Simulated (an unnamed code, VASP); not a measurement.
# The cost of calculations on ZrOs3

The system is a crystal of composition ZrOs3. A relaxation of cell and atoms at the r²SCAN level (4 atoms, 10×10×10 k mesh) needed 13 min in VASP, with 1 MPI rank on an Intel Xeon.

Starting cell: 4 atoms, space group Pm-3m, edges of 3.965 Å, angles of 90°, 15.58 Å³ per atom. Relaxation of cell and atoms, run with VASP 6.6.1. Settings: plane waves to 660 eV with PAW (Os, Zr_sv); a 10×10×10 k mesh; no spin polarisation. r²SCAN took 13 min with 1 MPI rank on an Intel Xeon. Result: relaxed volume 15.61 Å³/atom, no gap.

The time of r²SCAN includes a first relaxation with PBE, which took 3.0 min.

Starting cell: 4 atoms, space group Fm-3m, edges of 4.494 Å, angles of 60°, 16.05 Å³ per atom. Relaxation of cell and atoms, run with the unnamed code. Settings: plane waves to 420 eV with PAW; a 12×12×12 k mesh; no spin polarisation; PBE. Result: relaxed volume 16.09 Å³/atom, no gap.

Each step of the r²SCAN run was launched with `mpirun -np 1 vasp_std > vasp.out`.

Each time is the wall time of a single run on a shared host, where other jobs can slow it. The unnamed code was a development build of December 2026. The results hold for the settings shown, and need not be converged.
